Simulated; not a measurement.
What PBE and CCSD(T) cost for CH6ClFSi2

CH6ClFSi2 (SMILES F[SiH](Cl)C[SiH3]) has 11 atoms, and is taken here as neutral and with spin multiplicity 1. A run at the CCSD(T)/def2-TZVPP level (272 basis functions) needed 3.6 min, on 4 threads of an Arm Neoverse V1. Every run below took under five minutes.

Neighbour distances include: Si–Cl 2.05 Å, Si–F 1.59 Å, Si–C 1.84 to 1.88 Å, Si–H 1.48 to 1.49 Å. Single points, run with an electronic-structure code. Each one ran with 4 threads of an Arm Neoverse V1.

Method     Basis                       Energy (hartree)  Correlation energy (hartree)  HOMO–LUMO gap (eV)  Dipole (D)  Wall time  Notes
PBE-D4     def2-TZVPP (272 functions)  −1180.32860       –                             6.93                1.78        3.1 s      also forces
r²SCAN-D4  def2-TZVPP (272 functions)  −1180.82491       –                             7.63                1.83        6.5 s      also forces
B3LYP-D4   def2-TZVPP (272 functions)  −1181.04830       –                             8.71                1.86        6.5 s      also forces
PBE0-D4    def2-TZVPP (272 functions)  −1180.43541       –                             9.14                –           4.2 s
ωB97X-V    def2-TZVPP (272 functions)  −1180.76902       –                             13.52               –           10 s
B2PLYP     def2-TZVPP (272 functions)  −1180.50793       –                             –                   –           7.0 s      17 frozen orbitals
MP2        def2-QZVPP (504 functions)  −1179.37461       −0.93421                      –                   –           26 s       17 frozen orbitals
CCSD(T)    def2-TZVPP (272 functions)  −1179.35289       −0.95035                      –                   –           3.6 min    17 frozen orbitals

On like hardware and at like settings, r²SCAN-D4/def2-TZVPP took about 2.1 times as long as PBE-D4/def2-TZVPP, and B3LYP-D4/def2-TZVPP about 2.1 times. No ratio to PBE-D4/def2-TZVPP is drawn for the other higher levels, since the runs differ in settings.

The CCSD(T)/def2-TZVPP run was launched with:
    dft run in.yaml --threads 4 --pin off --events-out ev --progress --plain --max-ram 10444MiB

Each time is the wall time of a single run on a shared host, where other jobs can slow it. The program was a development build of December 2026, and later builds may differ in speed. Unless noted, its times include a search for a lower state from other starts. Results belong to these settings; their convergence is not shown here.
